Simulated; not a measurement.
# Timings for GaHO: PBE, RPA@PBE and more

GaHO has 3 atoms, and is taken here as neutral and with spin multiplicity 1. A run at the RPA@PBE/def2-TZVPP level (93 basis functions) needed 3.9 s, on 1 thread of an Arm Neoverse N1. Every run below took under ten seconds.

Neighbour distances: Ga–O 1.80 Å, O–H 0.96 Å. Single points, computed with an electronic-structure code. Settings: def2-TZVPP (93 functions). Each run used 1 thread of an Arm Neoverse N1.

| Method | Energy (hartree) | Correlation energy (hartree) | Wall time | Notes |
| --- | --- | --- | --- | --- |
| BLYP | −2000.81951 | – | 1.7 s |  |
| PBE | −2000.37982 | – | 1.6 s |  |
| r²SCAN | −2000.69665 | – | 3.9 s |  |
| HF | −1998.76401 | – | 0.91 s |  |
| B3LYP | −2000.80382 | – | 2.3 s |  |
| CAM-B3LYP | −2000.84547 | – | 2.4 s |  |
| PBE0-D4 | −2000.41292 | – | 1.9 s |  |
| B2PLYP | −2000.33864 | – | 3.9 s | 10 frozen orbitals |
| MP2 | −1999.21117 | −0.44714 | 1.6 s | 10 frozen orbitals |
| RPA@PBE | −1999.40384 | −0.67901 | 3.9 s | 10 frozen orbitals |

With matching settings and hardware, PBE0-D4 took about 1.1 times as long as BLYP, B2PLYP about 2.3 times and MP2 about as long. No ratio to BLYP is drawn for RPA@PBE, since the runs differ in settings.

The RPA@PBE run was launched with `dft run run.yaml --threads 1 --pin off --max-ram 3480MiB --events-out events.jsonl --progress --plain --runs-dir runs`.

Each time is the wall time of a single run on a shared host, where other jobs can slow it. The times of the program are those of a development build of December 2026. Unless noted, its times include a search for a lower state from other starts. Results belong to these settings; their convergence is not shown here.
